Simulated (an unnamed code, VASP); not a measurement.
# How long does HSE06 take for Cd16S16F?

The system is a supercell of composition Cd16S16F with a charge of −1 per cell. A run at the HSE06 level (33 atoms, 1×1×1 shifted k mesh) needed 2.7 min in the unnamed code, on 8 threads of an Arm Neoverse V1.

Cell: 33 atoms, edges of 8.328, 8.328 and 13.535 Å, angles of 90°, 90° and 120°, 24.63 Å³ per atom. Single points with forces, run with the unnamed code. Settings: no spin polarisation. Hardware for each run: 8 threads of an Arm Neoverse V1.

| Method | Basis | k mesh | Gap (eV) | Largest force (eV/Å) | Wall time |
| --- | --- | --- | --- | --- | --- |
| LDA | PAW (an earlier set), 420 eV | 1×1×1 shifted | 2.91 | 0.211 | 21 s |
| PBE | PAW (an earlier set), 420 eV | 2×2×2 shifted | 2.19 | 0.164 | 66 s |
| r²SCAN | PAW (an earlier set), 500 eV | 1×1×1 shifted | 3.56 | 0.140 | 32 s |
| HSE06 | PAW (an earlier set), 420 eV | 1×1×1 shifted | 4.29 | 0.111 | 2.7 min |

At the same numerical settings on the same kind of machine, HSE06 took about 7.9 times as long as LDA. No ratio to LDA is drawn for r²SCAN, since the runs differ in settings. From LDA to HSE06 the gap goes from 2.91 to 4.29 eV.

Cell: 33 atoms, edges of 8.328, 8.328 and 13.535 Å, angles of 90°, 90° and 120°, 24.63 Å³ per atom. Its atoms' positions may differ from those above. Single point with forces, stress and fields on a grid, run with VASP 6.6.1. Settings: plane waves to 520 eV with PAW (Cd, F, S); a 1×1×1 k mesh; no spin polarisation; PBE0 (PRECFOCK = Fast). Result: largest force 0.077 eV/Å.

The HSE06 run was launched with `dft run input.yaml --threads 8 --pin off --max-ram 19783MiB --backend cpu --events-out ev --progress --plain --runs-dir out`.

Each time is the wall time of a single run on a shared host, where other jobs can slow it. The times of the unnamed code are those of a development build of December 2026. Gaps lie between the cell's highest filled and lowest empty level on the k mesh. The 1×1×1 mesh is coarse, and a denser one would cost more. Results belong to these settings; their convergence is not shown here.
